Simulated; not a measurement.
What PBE and PBE0 cost for Si5Te3

Si5Te3 has 8 atoms, and is taken here as neutral and with spin multiplicity 3, which need not be its ground state. A run at the PBE0-D4/def2-TZVP level (335 basis functions) took 6.0 min, on 4 threads of an Arm Neoverse V1. Every run below took under ten minutes.

Neighbour distances: Si–Te 2.63 to 2.82 Å, Si–Si 2.36 to 2.63 Å. Single points, computed with an electronic-structure code. Settings: def2-TZVP (335 functions); unrestricted; no search from other starts; core potential. Each one ran with 4 threads of an Arm Neoverse V1.

Method     Energy (hartree)  Wall time  Notes
PBE-D4     −2250.96631       24 s       started from an earlier run
r²SCAN-D4  −2251.83937       2.2 min    started from an earlier run
PBE0-D4    −2251.11417       6.0 min

No ratio to PBE-D4 is drawn for r²SCAN-D4 or PBE0-D4, because of different settings or a start from an earlier run.

The PBE0-D4 run was launched with:
    dft run in.yaml --threads 4 --pin off --events-out ev --progress --plain --max-ram 8704MiB

Times are wall-clock times, each measured once on a shared host, where other jobs can slow it. The program was a development build of December 2026, and later builds may differ in speed. The results hold for the settings shown, and need not be converged.
